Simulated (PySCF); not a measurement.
# C4H3F3: results and run times by method

C4H3F3 (SMILES [CH2]C=C=C(F)F.[F-]) has 10 atoms, and is taken here with a charge of −1 and with spin multiplicity 2. A run at the PBE0-D3(BJ)/ma-def2-TZVP level (263 basis functions) took 77 s in PySCF, on 1 thread of an Intel Xeon at 2.5 GHz. Every run below took under five minutes.

Neighbour distances: C–F 1.36 Å, C–C 1.37 to 1.38 Å, C–H 1.07 to 1.09 Å. No bond of normal length joins C4H3F2 and F, which come within 1.66 Å. Single points, run with PySCF 2.14.0 (with in-house routines). Settings: unrestricted; density fitting. Each run used 1 thread of an Intel Xeon at 2.5 GHz.

| Method | Basis | Energy (hartree) | Wall time | Notes |
| --- | --- | --- | --- | --- |
| BLYP-D3(BJ) | def2-SV(P) (104 functions) | −453.23295 | 51 s |  |
| PBE0-D3(BJ) | ma-def2-TZVP (263 functions) | −453.40492 | 77 s | also fields on a grid |

No cost ratio is given, since the runs differ in settings. The highest filled level lies above zero in at least one run, where the extra charge is then held only by the finite basis.

Each time is the wall time of a single run on a host shared with other jobs, which makes it rough. Results belong to these settings; their convergence is not shown here.
